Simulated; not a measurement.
# How long does r²SCAN take for C3H8ClSi?

C3H8ClSi (SMILES [CH2]C[SiH](C)Cl) has 13 atoms, and is taken here as neutral and with spin multiplicity 2. A run at the r²SCAN-D4/def2-SVP level (118 basis functions) finished in 3.9 s, on 2 threads of an Arm Neoverse V2. Every run below took under ten seconds.

Neighbour distances include: Si–Cl 2.02 Å, Si–C 1.90 to 1.95 Å, C–C 1.46 Å, Si–H 1.47 Å. Single points, computed with an electronic-structure code. Settings: unrestricted. Each one ran with 2 threads of an Arm Neoverse V2.

| Method | Basis | Energy (hartree) | Wall time | Notes |
| --- | --- | --- | --- | --- |
| r²SCAN-D4 | def2-SVP (118 functions) | −868.38289 | 3.9 s | no search from other starts |
| HF | STO-3G (41 functions) | −857.09764 | 0.22 s |  |

No ratio is drawn from the two times, since the runs differ in settings.

The r²SCAN-D4/def2-SVP run was launched with `dft run input.yaml --threads 2 --pin off --max-ram 4350MiB --events-out events.jsonl --progress --plain --runs-dir runs`.

Times are wall-clock times, each measured once on a host shared with other jobs, which makes it rough. The program was a development build of December 2026, and later builds may differ in speed. Unless noted, its times include a search for a lower state from other starts. The results hold for the settings shown, and need not be converged.
